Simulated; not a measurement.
# C2H7CaSn at 2 levels of theory: results, times and hardware

C2H7CaSn has 11 atoms, and is taken here with a charge of +1 and with spin multiplicity 1. A run at the r²SCAN-D4/def2-SVP level (113 basis functions) took 2.8 s, on 2 threads of an Arm Neoverse V1.

Neighbour distances include: Ca–Sn 2.88 Å, Ca–C 2.89 Å, C–C 1.33 Å, Ca–H 2.01 to 2.02 Å. Single points, computed with an electronic-structure code. Each run used 2 threads of an Arm Neoverse V1.
- r²SCAN-D4 (def2-SVP, 113 functions; no search from other starts; core potential): 2.8 s; energy −971.84947 hartree
- HF (STO-3G, 57 functions): 0.52 s; energy −6711.78259 hartree

No cost ratio is given, since the runs differ in settings.

The r²SCAN-D4/def2-SVP run was launched with `dft run input.yaml --threads 2 --pin off --max-ram 4350MiB --events-out events.jsonl --progress --plain --runs-dir runs`.

Each time is the wall time of a single run on a shared host, where other jobs can slow it. The program was a development build of December 2026, and later builds may differ in speed. Unless noted, its times include a search for a lower state from other starts. The results hold for the settings shown, and need not be converged.
